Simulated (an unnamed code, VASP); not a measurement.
# The cost of calculations on WRhP3

The system is a crystal of composition WRhP3. A relaxation of cell and atoms at the r²SCAN+rVV10 level (10 atoms, 8×8×4 k mesh) took 2.5 min in the unnamed code, on 4 threads of an Arm Neoverse V2.

Starting cell: 10 atoms, space group Cmcm, edges of 6.234, 6.234 and 7.037 Å, angles of 90°, 90° and 148.2°, 14.43 Å³ per atom. Relaxation of cell and atoms, run with the unnamed code. Settings: plane waves to 500 eV with PAW; an 8×8×4 k mesh; no spin polarisation. r²SCAN+rVV10 took 2.5 min on 4 threads of an Arm Neoverse V2. Result: relaxed volume 14.71 Å³/atom, no gap.

The cell is the same as at the start above. Single point with forces and stress, run with VASP 6.6.1. Settings: plane waves to 500 eV with PAW (P, Rh_pv, W_sv); a 6×6×2 k mesh; no spin polarisation; PBEsol. Result: no gap, pressure 0.2 GPa, largest force 0.016 eV/Å.

The r²SCAN+rVV10 run was launched with `dft run input.yaml --threads 4 --pin off --max-ram 4608MiB --backend cpu --events-out ev --progress --plain --runs-dir out`.

Each time is the wall time of a single run on a shared host, where other jobs can slow it. The times of the unnamed code are those of a development build of December 2026. Results belong to these settings; their convergence is not shown here.
